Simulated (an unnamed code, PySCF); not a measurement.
# How long does CCSD(T) take for C4H5?

C4H5 has 9 atoms, and is taken here with a charge of +1 and with spin multiplicity 1. A run at the CCSD(T)/def2-TZVPP level (194 basis functions) took 21 s in the unnamed code, on 4 threads of an Arm Neoverse V2, building on an earlier run.

Neighbour distances: C–C 1.37 to 1.46 Å, C–H 1.10 to 1.11 Å. Single points, run with the unnamed code. Settings: no search from other starts. Each one ran with 4 threads of an Arm Neoverse V2.

| Method | Basis | Energy (hartree) | Correlation energy (hartree) | HOMO–LUMO gap (eV) | Wall time | Notes |
| --- | --- | --- | --- | --- | --- | --- |
| PBE-D4 | def2-TZVP (154 functions) | −154.92009 | – | 5.90 | 0.75 s | started from an earlier run |
| revPBE-D4 | def2-TZVP (154 functions) | −155.10380 | – | 5.96 | 0.75 s | started from an earlier run |
| r²SCAN-D4 | def2-TZVP (154 functions) | −155.03014 | – | 6.55 | 1.6 s | started from an earlier run; also forces |
| HF | 6-31G (46 functions) | −153.98167 | – | 16.23 | 0.15 s |  |
| B3LYP-D4 | def2-TZVP (154 functions) | −155.13847 | – | 8.07 | 1.1 s | started from an earlier run |
| HSE06-D4 | def2-TZVP (154 functions) | −154.92907 | – | 7.75 | 1.0 s | started from an earlier run |
| PBE0-D4 | def2-TZVP (154 functions) | −154.93868 | – | 8.55 | 0.90 s | started from an earlier run |
| PBE-QIDH | def2-TZVP (154 functions) | −154.90125 | – | – | 1.3 s | 4 frozen orbitals; started from an earlier run |
| MP2 | def2-TZVP (154 functions) | −154.70321 | −0.58493 | – | 0.60 s | 4 frozen orbitals; started from an earlier run |
| RPA@PBE | def2-TZVP (154 functions) | −155.05475 | −0.97260 | – | 1.4 s | 4 frozen orbitals; started from an earlier run |
| CCSD(T) | def2-TZVPP (194 functions) | −154.77602 | −0.65612 | – | 21 s | 4 frozen orbitals; started from an earlier run |

No ratio to PBE-D4/def2-TZVP is drawn for the higher levels, because of different settings or a start from an earlier run.

Another geometry was used too. Neighbour distances: C–C 1.36 to 1.42 Å, C–H 1.07 to 1.10 Å. NMR calculations, run with PySCF 2.14.0 (with in-house routines). Settings: pcSseg-1 (93 functions); density fitting. Hardware for each run: 1 thread of an Arm Neoverse V2.

| Method | Mean C shielding (ppm) | Mean H shielding (ppm) | HOMO–LUMO gap (eV) | Notes |
| --- | --- | --- | --- | --- |
| PBE | 37.7 | 25.08 | 5.92 |  |
| PBE0 | 42.1 | 25.14 | 8.57 | also field gradients |

The CCSD(T)/def2-TZVPP run was launched with `dft run in.yaml --threads 4 --pin off --events-out ev --progress --plain --max-ram 3916MiB`.

Times are wall-clock times, each measured once on a host shared with other jobs, which makes it rough. The unnamed code was a development build of December 2026, and later builds may differ in speed. The results hold for the settings shown, and need not be converged.
